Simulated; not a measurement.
# Timings for CH5N2O: HF and r²SCAN

CH5N2O has 9 atoms, and is taken here with a charge of −1 and with spin multiplicity 1. A run at the r²SCAN-D4/def2-SVPD level (123 basis functions) needed 2.0 s, on 2 threads of an Arm Neoverse V1. Every run below took under ten seconds.

Neighbour distances: C–N 1.22 to 1.46 Å, O–H 0.96 to 1.21 Å, N–H 1.02 Å, C–H 1.12 Å. No bond of normal length joins CH3N2 and H2O, which come within 1.32 Å. Single points, run with an electronic-structure code. Each one ran with 2 threads of an Arm Neoverse V1.

| Method | Basis | Energy (hartree) | Wall time | Notes |
| --- | --- | --- | --- | --- |
| r²SCAN-D4 | def2-SVPD (123 functions) | −225.55635 | 2.0 s | no search from other starts |
| HF | STO-3G (25 functions) | −221.35794 | 0.10 s |  |

No ratio is drawn from the two times, since the runs differ in settings.

The r²SCAN-D4/def2-SVPD run was launched with `dft run input.yaml --threads 2 --pin off --max-ram 4350MiB --events-out events.jsonl --progress --plain --runs-dir runs`.

Each time is the wall time of a single run on a shared host, where other jobs can slow it. The times of the program are those of a development build of December 2026. Unless noted, its times include a search for a lower state from other starts. Results belong to these settings; their convergence is not shown here.
